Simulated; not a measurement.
# Timings for CH4OSi: HF and r²SCAN

CH4OSi (SMILES [CH2]O[SiH2-]) has 7 atoms, and is taken here with a charge of −1 and with spin multiplicity 2. A run at the r²SCAN-D4/def2-SVPD level (99 basis functions) took 2.2 s, on 2 threads of an Arm Neoverse V2. Every run below took under ten seconds.

Neighbour distances: Si–O 1.63 Å, C–O 1.38 Å, Si–H 1.49 to 1.50 Å, C–H 1.11 Å. Single points, run with an electronic-structure code. Settings: unrestricted. Hardware for each run: 2 threads of an Arm Neoverse V2.

| Method | Basis | Energy (hartree) | Wall time | Notes |
| --- | --- | --- | --- | --- |
| r²SCAN-D4 | def2-SVPD (99 functions) | −404.90160 | 2.2 s | no search from other starts |
| HF | STO-3G (23 functions) | −398.89766 | 0.08 s |  |

No ratio is drawn from the two times, since the runs differ in settings.

The r²SCAN-D4/def2-SVPD run was launched with `dft run input.yaml --threads 2 --pin off --max-ram 4350MiB --events-out events.jsonl --progress --plain --runs-dir runs`.

Each time is the wall time of a single run on a shared host, where other jobs can slow it. The times of the program are those of a development build of December 2026. Unless noted, its times include a search for a lower state from other starts. Results belong to these settings; their convergence is not shown here.
